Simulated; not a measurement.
# The cost of calculations on C5H6BNO

C5H6BNO (SMILES NC1=CC(C=O)=CB1) has 14 atoms, and is taken here as neutral and with spin multiplicity 1. A run at the r²SCAN-D4/def2-SVP level (142 basis functions) needed 3.9 s, on 2 threads of an Intel Xeon at 2.7 GHz.

Neighbour distances include: C–O 1.21 Å, C–N 1.36 Å, C–C 1.35 to 1.46 Å, B–C 1.54 to 1.61 Å. Single points, computed with an electronic-structure code. Each run used 2 threads of an Intel Xeon at 2.7 GHz.

| Method | Basis | Energy (hartree) | HOMO–LUMO gap (eV) | Wall time | Notes |
| --- | --- | --- | --- | --- | --- |
| r²SCAN-D4 | def2-SVP (142 functions) | −348.44653 | 0.74 | 3.9 s | no search from other starts |
| HF | STO-3G (46 functions) | −342.35944 | – | 0.61 s |  |

No cost ratio is given, since the runs differ in settings.

The r²SCAN-D4/def2-SVP run was launched with `dft run input.yaml --threads 2 --pin off --max-ram 5220MiB --events-out events.jsonl --progress --plain --runs-dir runs`.

Each time is the wall time of a single run on a shared host, where other jobs can slow it. The program was a development build of December 2026, and later builds may differ in speed. Unless noted, its times include a search for a lower state from other starts. Results belong to these settings; their convergence is not shown here.
